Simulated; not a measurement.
The cost of calculations on Si46C48Bi

The system is a supercell of composition Si46C48Bi. A run at the HSE06 level (95 atoms, 1×1×1 shifted k mesh) needed 72 s, on one NVIDIA H100 GPU and 4 threads of an AMD EPYC 7R13 (Zen 3). Every run below took under five minutes.

Cell: 95 atoms, edges of 9.234, 10.663 and 10.076 Å, angles of 90°, 10.44 Å³ per atom. Single point with forces, populations and analysis of states, run with an electronic-structure code. Settings: plane waves to 420 eV with PAW; a 1×1×1 shifted k mesh; spin-polarised; symmetry off. HSE06 took 72 s on one NVIDIA H100 GPU and 4 threads of an AMD EPYC 7R13 (Zen 3). Result: largest force 0.487 eV/Å.

At one k point in this cell, the results of HSE06 may be off.

Starting cell: 95 atoms, edges of 9.234, 10.663 and 10.076 Å, angles of 90°, 10.44 Å³ per atom. Its atoms' positions may differ from those above. Relaxation of the atoms, run with an electronic-structure code. Further output: populations. Settings: plane waves to 420 eV with PAW; a 1×1×1 shifted k mesh; spin-polarised; symmetry off. PBEsol took 2.1 min on 7 threads of an Arm Neoverse V2. Result: gap 0.47 eV, net moment 3.00 μB.

The HSE06 run was launched with:
    dft run in.yaml --threads 4 --pin off --max-ram 42750MiB --runs-dir r --events-out ev --progress --plain --backend cuda --devices 0, --max-vram 37GiB

Times are wall-clock times, each measured once on a shared host, where other jobs can slow it. Other jobs may have used the GPU too. The times of the program are those of a development build of December 2026. With spin, its times can include a search for a lower state. Gaps lie between the cell's highest filled and lowest empty level on the k mesh. Some runs may not have reached the lowest state. The results hold for the settings shown, and need not be converged.
